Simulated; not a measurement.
# C5H8O3: results and run times by method

C5H8O3 (SMILES CC=C(OC)OC=O) has 16 atoms, and is taken here as neutral and with spin multiplicity 1. A run at the r²SCAN-D4/def2-SVP level (152 basis functions) finished in 2.4 s, on 4 threads of an Arm Neoverse V1.

Neighbour distances: C–O 1.19 to 1.41 Å, C–C 1.33 to 1.49 Å, C–H 1.08 to 1.10 Å. Single points, computed with an electronic-structure code. Each one ran with 4 threads of an Arm Neoverse V1.

| Method | Basis | Energy (hartree) | Wall time | Notes |
| --- | --- | --- | --- | --- |
| r²SCAN-D4 | def2-SVP (152 functions) | −420.43952 | 2.4 s | no search from other starts |
| HF | STO-3G (48 functions) | −413.15609 | 0.22 s |  |

No cost ratio is given, since the runs differ in settings.

The r²SCAN-D4/def2-SVP run was launched with `dft run input.yaml --threads 4 --pin off --max-ram 7830MiB --events-out events.jsonl --progress --plain --runs-dir runs`.

Times are wall-clock times, each measured once on a host shared with other jobs, which makes it rough. The program was a development build of December 2026, and later builds may differ in speed. Unless noted, its times include a search for a lower state from other starts. Results belong to these settings; their convergence is not shown here.
